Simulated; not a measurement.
# What LDA and CCSD(T) cost for C2H8MoN2O

C2H8MoN2O (SMILES C[N]=[Mo]([CH3])([NH2])=[O]) has 14 atoms, and is taken here as neutral and with spin multiplicity 1. A run at the CCSD(T)/def2-SVP level (141 basis functions) needed 38 s, on 4 threads of an Arm Neoverse V2. Every run below took under a minute.

Neighbour distances include: Mo–O 1.69 Å, Mo–N 1.73 to 1.94 Å, Mo–C 2.12 Å, C–N 1.42 Å. Single points, computed with an electronic-structure code. Settings: core potential. Each one ran with 4 threads of an Arm Neoverse V2.

| Method | Basis | Energy (hartree) | Correlation energy (hartree) | HOMO–LUMO gap (eV) | Dipole (D) | Wall time | Notes |
| --- | --- | --- | --- | --- | --- | --- | --- |
| LDA | def2-TZVPP (323 functions) | −331.89400 | – | 3.76 | – | 1.9 s |  |
| BLYP-D4 | def2-TZVPP (323 functions) | −334.11880 | – | 3.77 | – | 3.1 s |  |
| B97M-V | def2-TZVPP (323 functions) | −334.14752 | – | 4.24 | – | 15 s |  |
| r²SCAN-D4 | def2-TZVPP (323 functions) | −334.08597 | – | 4.12 | 2.56 | 7.5 s | also forces |
| BHLYP-D4 | def2-TZVPP (323 functions) | −333.87955 | – | 8.07 | – | 4.9 s |  |
| HSE06-D4 | def2-TZVPP (323 functions) | −333.84720 | – | 5.11 | – | 5.0 s |  |
| PBE0-D4 | def2-TZVPP (323 functions) | −333.86188 | – | 5.89 | – | 4.8 s |  |
| PBE-QIDH | def2-TZVPP (323 functions) | −333.75784 | – | – | – | 11 s | 5 frozen orbitals |
| MP2 | def2-TZVPP (323 functions) | −333.45265 | −1.64793 | – | – | 7.5 s | 5 frozen orbitals |
| RPA@PBE | def2-TZVPP (323 functions) | −334.13770 | −2.42138 | – | – | 12 s | 5 frozen orbitals |
| CCSD(T) | def2-SVP (141 functions) | −332.77781 | −1.32191 | – | – | 38 s | 5 frozen orbitals |

With matching settings and hardware, PBE-QIDH/def2-TZVPP took about 5.8 times as long as LDA/def2-TZVPP, MP2/def2-TZVPP about 4.0 times and RPA@PBE/def2-TZVPP about 6.1 times. No ratio to LDA/def2-TZVPP is drawn for r²SCAN-D4/def2-TZVPP or CCSD(T)/def2-SVP, since the runs differ in settings.

The CCSD(T)/def2-SVP run was launched with `dft run in.yaml --threads 4 --pin off --events-out ev --progress --plain --max-ram 11315MiB`.

Each time is the wall time of a single run on a host shared with other jobs, which makes it rough. The program was a development build of December 2026, and later builds may differ in speed. Unless noted, its times include a search for a lower state from other starts. Results belong to these settings; their convergence is not shown here.
